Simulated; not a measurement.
# What PBE and RPA@PBE cost for Rh3

Rh3 has 3 atoms, and is taken here with a charge of −1 and with spin multiplicity 3, which need not be its ground state. A run at the RPA@PBE/def2-TZVPD level (120 basis functions) finished in 7.5 s, on 4 threads of an Arm Neoverse V2, building on an earlier run. Every run below took under five minutes.

Neighbour distances: Rh–Rh 2.39 to 2.47 Å. Single points, run with an electronic-structure code. Settings: def2-TZVPD (120 functions); unrestricted; no search from other starts; core potential; started from an earlier run. Each one ran with 4 threads of an Arm Neoverse V2.

| Method | Energy (hartree) | Correlation energy (hartree) | Wall time | Notes |
| --- | --- | --- | --- | --- |
| BLYP-D4 | −331.65445 | – | 8.5 s |  |
| PBE-D4 | −331.78801 | – | 8.5 s |  |
| r²SCAN-D4 | −331.80181 | – | 19 s |  |
| HF | −329.18392 | – | 8.0 s |  |
| HSE06-D4 | −331.61077 | – | 11 s |  |
| LC-ωPBE | −331.63094 | – | 48 s |  |
| ωB97X-V | −331.47359 | – | 72 s |  |
| RPA@PBE | −330.99543 | −2.13879 | 7.5 s | no frozen orbitals |

No ratio to PBE-D4 is drawn for the higher levels, because of a start from an earlier run. The highest filled level lies above zero in at least one run, where the extra charge is then held only by the finite basis. ⟨S²⟩ of the unrestricted determinant reaches 4.99, against 2.00 for a pure spin state.

The RPA@PBE run was launched with `dft run in.yaml --threads 4 --pin off --events-out ev --progress --plain --max-ram 3916MiB`.

Times are wall-clock times, each measured once on a host shared with other jobs, which makes it rough. The times of the program are those of a development build of December 2026. The results hold for the settings shown, and need not be converged.
